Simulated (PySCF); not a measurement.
# Timings for C17H14N2O: PBE, B3LYP and more

C17H14N2O (SMILES COc1cc(-c2ccncc2)ccc1-c1ccncc1) has 34 atoms, and is taken here as neutral and with spin multiplicity 1. An NMR calculation at the B3LYP/pcSseg-1 level (410 basis functions) needed 6.6 min in PySCF, on 1 thread of an AMD EPYC 9R14 (Zen 4). Every run below took under ten minutes.

Neighbour distances: C–O 1.36 to 1.41 Å, C–N 1.32 Å, C–C 1.38 to 1.47 Å, C–H 1.08 to 1.10 Å. NMR calculations, run with PySCF 2.14.0 (with in-house routines). Settings: pcSseg-1 (410 functions); density fitting. Each one ran with 1 thread of an AMD EPYC 9R14 (Zen 4).

| Method | Mean C shielding (ppm) | Mean H shielding (ppm) | HOMO–LUMO gap (eV) | Wall time | Notes |
| --- | --- | --- | --- | --- | --- |
| PBE | 48.0 | 24.52 | 3.23 | 7.9 min |  |
| B3LYP | 44.4 | 24.72 | 4.69 | 6.6 min |  |
| PBE0 | 50.2 | 24.50 | 5.04 | 7.4 min | also fields on a grid |

No ratio to PBE is drawn for B3LYP or PBE0, because of different settings or possibly different loads on the hosts. A busy host probably lengthened the runs of PBE, B3LYP and PBE0.

Each time is the wall time of a single run on a shared host, where other jobs can slow it. The results hold for the settings shown, and need not be converged.
